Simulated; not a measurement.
# What PBEsol and HSE06 cost for Hf31O65

The system is a supercell of composition Hf31O65. A run at the HSE06 level (96 atoms, 1×1×1 shifted k mesh) needed 91 s, on one NVIDIA GB300 GPU and 8 threads of an Arm Neoverse V2. Every run below took under five minutes.

Cell: 96 atoms, edges of 10.192, 10.353 and 10.541 Å, angles of 90°, 99.6° and 90°, 11.42 Å³ per atom. Single point with forces, populations and analysis of states, computed with an electronic-structure code. Settings: plane waves to 420 eV with PAW; a 1×1×1 shifted k mesh; no spin polarisation; symmetry off. HSE06 took 91 s on one NVIDIA GB300 GPU and 8 threads of an Arm Neoverse V2. Result: gap 0.71 eV, largest force 1.543 eV/Å.

The forces show that the atoms are well away from equilibrium.

Starting cell: 96 atoms, edges of 10.192, 10.353 and 10.541 Å, angles of 90°, 99.6° and 90°, 11.42 Å³ per atom. Its atoms' positions may differ from those above. Relaxation of the atoms, run with an electronic-structure code. Further output: populations. Settings: plane waves to 420 eV with PAW; a 1×1×1 shifted k mesh; no spin polarisation; symmetry off. PBEsol took 24 s on one NVIDIA GB300 GPU and 8 threads of an Arm Neoverse V2. Result: gap 0.20 eV.

The HSE06 run was launched with `dft run in.yaml --threads 8 --pin off --max-ram 118750MiB --runs-dir r --events-out ev --progress --plain --backend cuda --devices 0,`.

Each time is the wall time of a single run on a host shared with other jobs, which makes it rough. Other jobs may have used the GPU too. The program was a development build of December 2026, and later builds may differ in speed. Gaps lie between the cell's highest filled and lowest empty level on the k mesh. Results belong to these settings; their convergence is not shown here.
